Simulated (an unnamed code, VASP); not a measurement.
The cost of calculations on CsAg3Cl4

The system is a crystal of composition CsAg3Cl4. A relaxation of cell and atoms at the r²SCAN+rVV10 level (8 atoms, 6×6×6 k mesh) finished in 29 min in VASP, with 1 MPI rank on an AMD EPYC (Zen 5).

Starting cell: 8 atoms, space group Im-3m, edges of 6.163 Å, angles of 109.5°, 22.53 Å³ per atom. Relaxation of cell and atoms, run with VASP 6.6.1. Settings: plane waves to 550 eV with PAW (Ag, Cl, Cs_sv); a 6×6×6 k mesh; no spin polarisation. r²SCAN+rVV10 took 29 min with 1 MPI rank on an AMD EPYC (Zen 5). Result: relaxed volume 23.30 Å³/atom, gap 1.44 eV.

The time of r²SCAN+rVV10 includes a first relaxation with PBE, which took 3.7 min.

Starting cell: 8 atoms, space group P1, edges of 6.243, 6.224 and 6.256 Å, angles of 109.4°, 110.2° and 110.1°, 23.02 Å³ per atom. Relaxation of cell and atoms, computed with the unnamed code. Settings: plane waves to 420 eV with PAW; a 4×4×4 k mesh; no spin polarisation; PBEsol. Result: relaxed volume 28.29 Å³/atom, gap 1.97 eV.

Each step of the r²SCAN+rVV10 run was launched with:
    mpirun -np 1 vasp_std > vasp.out

Times are wall-clock times, each measured once on a shared host, where other jobs can slow it. The unnamed code was a development build of December 2026. Gaps are read on the k mesh, which can miss the band edges. Results belong to these settings; their convergence is not shown here.
